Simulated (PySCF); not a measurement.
Timings for C6H10GeNP: WP04 and PBE0

C6H10GeNP (SMILES [GeH3][n]1ccpc1C1CC1) has 19 atoms, and is taken here as neutral and with spin multiplicity 1. An NMR calculation at the PBE0/pcSseg-1 level (234 basis functions) finished in 50 s in PySCF, on 1 thread of an Arm Neoverse V2.

Neighbour distances include: Ge–N 1.88 Å, C–P 1.73 to 1.77 Å, C–N 1.37 Å, C–C 1.37 to 1.52 Å. NMR calculations, run with PySCF 2.14.0 (with in-house routines). Settings: pcSseg-1 (234 functions); density fitting. Hardware for each run: 1 thread of an Arm Neoverse V2.

Method  Mean C shielding (ppm)  Mean H shielding (ppm)  HOMO–LUMO gap (eV)  Wall time  Notes
PBE0    101.6                   27.56                   5.82                50 s       continuum solvent, dimethylsulfoxide
WP04    88.5                    28.26                   4.84                48 s

No cost ratio is given, since the runs differ in settings.

Each time is the wall time of a single run on a shared host, where other jobs can slow it. Results belong to these settings; their convergence is not shown here.
